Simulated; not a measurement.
# Timings for Co4BSi8: PBE and r²SCAN

The system is a supercell of composition Co4BSi8. A run at the r²SCAN level (13 atoms, 3×3×3 k mesh) took 9.3 s, on 4 threads of an AMD EPYC 7R43 (Zen 3).

Cell: 13 atoms, edges of 5.360 Å, angles of 90°, 11.85 Å³ per atom. Single points with forces, computed with an electronic-structure code. Settings: no spin polarisation. Each run used 4 threads of an AMD EPYC 7R43 (Zen 3).

| Method | Basis | k mesh | Gap (eV) | Largest force (eV/Å) | Wall time |
| --- | --- | --- | --- | --- | --- |
| PBE | PAW (an earlier set), 420 eV | 6×6×6 | none | 0.091 | 24 s |
| r²SCAN | PAW (an earlier set), 500 eV | 3×3×3 | none | 0.355 | 9.3 s |

No ratio is drawn from the two times, since the runs differ in settings.

The r²SCAN run was launched with `dft run input.yaml --threads 4 --pin off --max-ram 9420MiB --backend cpu --events-out ev --progress --plain --runs-dir out`.

Each time is the wall time of a single run on a shared host, where other jobs can slow it. The program was a development build of December 2026, and later builds may differ in speed. Results belong to these settings; their convergence is not shown here.
